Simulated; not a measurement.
# CH3ClMg at 3 levels of theory: results, times and hardware

CH3ClMg has 6 atoms, and is taken here as neutral and with spin multiplicity 1. A run at the CCSD(T)/def2-TZVP level (118 basis functions) finished in 11 s, on 2 threads of an Arm Neoverse V1. Every run below took under a minute.

Neighbour distances include: Mg–Cl 2.40 Å, C–Cl 1.84 Å, Mg–C 2.10 Å, Mg–H 1.60 Å. Single points, run with an electronic-structure code. Each one ran with 2 threads of an Arm Neoverse V1.

| Method | Basis | Energy (hartree) | HOMO–LUMO gap (eV) | Wall time | Notes |
| --- | --- | --- | --- | --- | --- |
| r²SCAN-D4 | def2-SVP (65 functions) | −699.82703 | 5.52 | 1.2 s | no search from other starts |
| HF | STO-3G (26 functions) | −690.83219 | – | 0.08 s |  |

No cost ratio is given, since the runs differ in settings.

Another geometry was used too. Neighbour distances include: Mg–Cl 2.63 Å, C–Cl 1.88 Å, Mg–C 2.10 Å, Mg–H 1.70 Å. Single point, run with an electronic-structure code. Settings: def2-TZVP (118 functions). CCSD(T) (7 frozen orbitals) took 11 s on 2 threads of an Arm Neoverse V1. Result: energy −699.33906 hartree, correlation energy −0.61914 hartree.

The CCSD(T)/def2-TZVP run was launched with `dft run input.yaml --threads 2 --pin off --max-ram 5220MiB --events-out events.jsonl --progress --plain --runs-dir runs`.

Times are wall-clock times, each measured once on a host shared with other jobs, which makes it rough. The program was a development build of December 2026, and later builds may differ in speed. Unless noted, its times include a search for a lower state from other starts. Results belong to these settings; their convergence is not shown here.
